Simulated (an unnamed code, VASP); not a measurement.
# How long does HSE06 take for Cs8Sn8HI24?

The system is a supercell of composition Cs8Sn8HI24. A run at the HSE06 level (41 atoms, 1×1×1 shifted k mesh) finished in 86 s in the unnamed code, on one NVIDIA H100 GPU and 4 threads of an AMD EPYC 7R13 (Zen 3).

Cell: 41 atoms, edges of 12.314 Å, angles of 90°, 45.55 Å³ per atom. Single points with forces, populations and analysis of states, computed with the unnamed code. Settings: a 1×1×1 shifted k mesh; spin-polarised; symmetry off. Hardware for each run: one NVIDIA H100 GPU and 4 threads of an AMD EPYC 7R13 (Zen 3).
- r²SCAN (plane waves to 500 eV with PAW): 14 s; gap 2.13 eV, largest force 0.049 eV/Å, net moment 1.00 μB
- HSE06 (plane waves to 420 eV with PAW): 86 s; largest force 0.048 eV/Å

No ratio is drawn from the two times, since the runs differ in settings. At one k point in this cell, the results of HSE06 may be off.

The cell is the same as above. Single point with forces, stress, populations and fields on a grid, run with VASP 6.6.1. Settings: plane waves to 400 eV with PAW (Cs_sv, H, I, Sn_d); a 1×1×1 shifted k mesh; spin-polarised; symmetry off; PBEsol with 4 MPI ranks on an Intel Xeon Platinum 8375C (Ice Lake). Result: gap 1.67 eV, pressure −0.4 GPa, largest force 0.027 eV/Å, net moment 1.00 μB.

The HSE06 run was launched with `dft run in.yaml --threads 4 --pin off --max-ram 42750MiB --runs-dir r --events-out ev --progress --plain --backend cuda --devices 0, --max-vram 37GiB`.

Each time is the wall time of a single run on a host shared with other jobs, which makes it rough. Other jobs may have used the GPU too. The times of the unnamed code are those of a development build of December 2026. With spin, its times can include a search for a lower state. Gaps lie between the cell's highest filled and lowest empty level on the k mesh. Results belong to these settings; their convergence is not shown here.
